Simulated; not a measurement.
# The cost of calculations on LiBe2TaN3

The system is a crystal of composition LiBe2TaN3. A run at the r²SCAN level (7 atoms, 6×6×6 k mesh) needed 24 s, on 1 thread of an Arm Neoverse V1. Every run below took under five minutes.

Cell: 7 atoms, space group P31m, edges of 4.990, 4.990 and 5.920 Å, angles of 90°, 90° and 120°, 18.24 Å³ per atom. Single points with forces and stress, run with an electronic-structure code. Settings: a 6×6×6 k mesh; no spin polarisation. Hardware for each run: 1 thread of an Arm Neoverse V1.
- PBE (plane waves to 420 eV with PAW; also bands on a path, DOS, Bader charges, populations and fields on a grid): 3.1 min; no gap, pressure 0.0 GPa, largest force 0.001 eV/Å
- r²SCAN (plane waves to 500 eV with PAW): 24 s; no gap, pressure −1.5 GPa, largest force 0.577 eV/Å

No ratio is drawn from the two times, since the runs differ in settings.

The r²SCAN run was launched with `dft run input.yaml --threads 1 --pin off --max-ram 2560MiB --backend cpu --events-out ev --progress --plain --runs-dir out`.

Each time is the wall time of a single run on a shared host, where other jobs can slow it. The times of the program are those of a development build of December 2026. The results hold for the settings shown, and need not be converged.
